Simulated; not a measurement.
# What BLYP and CCSD(T) cost for C2H5F3OZr

C2H5F3OZr (SMILES CC[O][Zr]([F])([F])[F]) has 12 atoms, and is taken here as neutral and with spin multiplicity 1. A run at the CCSD(T)/def2-SVP level (140 basis functions) finished in 52 s, on 4 threads of an Arm Neoverse V1. Every run below took under a minute.

Neighbour distances include: Zr–F 1.91 Å, Zr–O 1.89 Å, C–O 1.40 Å, C–C 1.51 Å. Single points, run with an electronic-structure code. Settings: core potential. Hardware for each run: 4 threads of an Arm Neoverse V1.

| Method | Basis | Energy (hartree) | Correlation energy (hartree) | HOMO–LUMO gap (eV) | Dipole (D) | Wall time | Notes |
| --- | --- | --- | --- | --- | --- | --- | --- |
| BLYP-D4 | def2-TZVPP (312 functions) | −501.48793 | – | 6.11 | – | 4.1 s |  |
| revPBE-D4 | def2-TZVPP (312 functions) | −501.47484 | – | 6.13 | – | 3.7 s |  |
| B97M-V | def2-TZVPP (312 functions) | −501.44600 | – | 6.72 | – | 20 s |  |
| r²SCAN-D4 | def2-TZVPP (312 functions) | −501.38734 | – | 6.61 | 3.13 | 9.5 s | also forces |
| CAM-B3LYP-D4 | def2-TZVPP (312 functions) | −501.40476 | – | 10.58 | – | 6.5 s |  |
| HSE06-D4 | def2-TZVPP (312 functions) | −501.07060 | – | 7.73 | – | 6.5 s |  |
| PBE0-D4 | def2-TZVPP (312 functions) | −501.09251 | – | 8.51 | – | 6.0 s |  |
| PBE-QIDH | def2-TZVPP (312 functions) | −500.97378 | – | – | – | 12 s | 6 frozen orbitals |
| MP2 | def2-TZVPP (312 functions) | −500.57580 | −1.68482 | – | – | 7.5 s | 6 frozen orbitals |
| RPA@PBE | def2-TZVPP (312 functions) | −501.34650 | −2.56804 | – | – | 16 s | 6 frozen orbitals |
| CCSD(T) | def2-SVP (140 functions) | −499.65994 | −1.33843 | – | – | 52 s | 6 frozen orbitals |

On like hardware and at like settings, PBE-QIDH/def2-TZVPP took about 2.8 times as long as BLYP-D4/def2-TZVPP, MP2/def2-TZVPP about 1.8 times and RPA@PBE/def2-TZVPP about 3.9 times. No ratio to BLYP-D4/def2-TZVPP is drawn for r²SCAN-D4/def2-TZVPP or CCSD(T)/def2-SVP, since the runs differ in settings.

The CCSD(T)/def2-SVP run was launched with `dft run in.yaml --threads 4 --pin off --events-out ev --progress --plain --max-ram 11315MiB`.

Times are wall-clock times, each measured once on a shared host, where other jobs can slow it. The program was a development build of December 2026, and later builds may differ in speed. Unless noted, its times include a search for a lower state from other starts. Results belong to these settings; their convergence is not shown here.
